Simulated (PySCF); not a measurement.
# How long does B3LYP take for C6H12N3P?

C6H12N3P (SMILES C1N2CN3CN1CP(C2)C3) has 22 atoms, and is taken here as neutral and with spin multiplicity 1. An NMR calculation at the B3LYP/pcSseg-1 level (237 basis functions) finished in 1.9 min in PySCF, on 1 thread of an Intel Xeon at 2.3 GHz. Every run below took under five minutes.

Neighbour distances: C–P 1.89 Å, C–N 1.45 to 1.46 Å, C–H 1.09 to 1.10 Å. NMR calculations, computed with PySCF 2.14.0 (with in-house routines). Settings: pcSseg-1 (237 functions); density fitting. Each run used 1 thread of an Intel Xeon at 2.3 GHz.

| Method | Mean C shielding (ppm) | Mean H shielding (ppm) | HOMO–LUMO gap (eV) | Wall time |
| --- | --- | --- | --- | --- |
| PBE | 111.7 | 26.98 | 4.94 | 3.0 min |
| B3LYP | 112.5 | 27.46 | 6.53 | 1.9 min |
| PBE0 | 119.9 | 27.36 | 7.06 | 2.1 min |

No ratio to PBE is drawn for B3LYP or PBE0, because of possibly different loads on the hosts. A busy host probably lengthened the runs of PBE, B3LYP and PBE0.

Times are wall-clock times, each measured once on a shared host, where other jobs can slow it. The results hold for the settings shown, and need not be converged.
